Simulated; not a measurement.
# How long does CCSD(T) take for C2H4F2O2?

C2H4F2O2 (SMILES COC(O)(F)F) has 10 atoms, and is taken here as neutral and with spin multiplicity 1. A run at the CCSD(T)/def2-TZVPP level (242 basis functions) needed 3.3 min, on 4 threads of an Arm Neoverse V2. Every run below took under five minutes.

Neighbour distances: C–F 1.35 to 1.36 Å, C–O 1.35 to 1.42 Å, O–H 0.96 Å, C–H 1.09 Å. Single points, run with an electronic-structure code. Hardware for each run: 4 threads of an Arm Neoverse V2.

| Method | Basis | Energy (hartree) | Correlation energy (hartree) | HOMO–LUMO gap (eV) | Dipole (D) | Wall time | Notes |
| --- | --- | --- | --- | --- | --- | --- | --- |
| PBE-D4 | def2-TZVPP (242 functions) | −428.51244 | – | 7.57 | 2.50 | 1.9 s | also forces |
| r²SCAN-D4 | def2-TZVPP (242 functions) | −428.75616 | – | 8.75 | 2.58 | 3.5 s | also forces |
| B3LYP-D4 | def2-TZVPP (242 functions) | −428.96130 | – | 9.59 | 2.62 | 3.5 s | also forces |
| PBE0-D4 | def2-TZVPP (242 functions) | −428.51780 | – | 10.26 | – | 2.2 s |  |
| ωB97X-V | def2-TZVPP (242 functions) | −428.81512 | – | 14.73 | – | 6.0 s |  |
| B2PLYP | def2-TZVPP (242 functions) | −428.68068 | – | – | – | 4.1 s | 6 frozen orbitals |
| MP2 | def2-QZVPP (462 functions) | −428.29729 | −1.40863 | – | – | 18 s | 6 frozen orbitals |
| CCSD(T) | def2-TZVPP (242 functions) | −428.23340 | −1.36369 | – | – | 3.3 min | 6 frozen orbitals |

With matching settings and hardware, r²SCAN-D4/def2-TZVPP took about 1.8 times as long as PBE-D4/def2-TZVPP, and B3LYP-D4/def2-TZVPP about 1.8 times. No ratio to PBE-D4/def2-TZVPP is drawn for the other higher levels, since the runs differ in settings.

The CCSD(T)/def2-TZVPP run was launched with `dft run in.yaml --threads 4 --pin off --events-out ev --progress --plain --max-ram 10444MiB`.

Times are wall-clock times, each measured once on a host shared with other jobs, which makes it rough. The program was a development build of December 2026, and later builds may differ in speed. Unless noted, its times include a search for a lower state from other starts. Results belong to these settings; their convergence is not shown here.
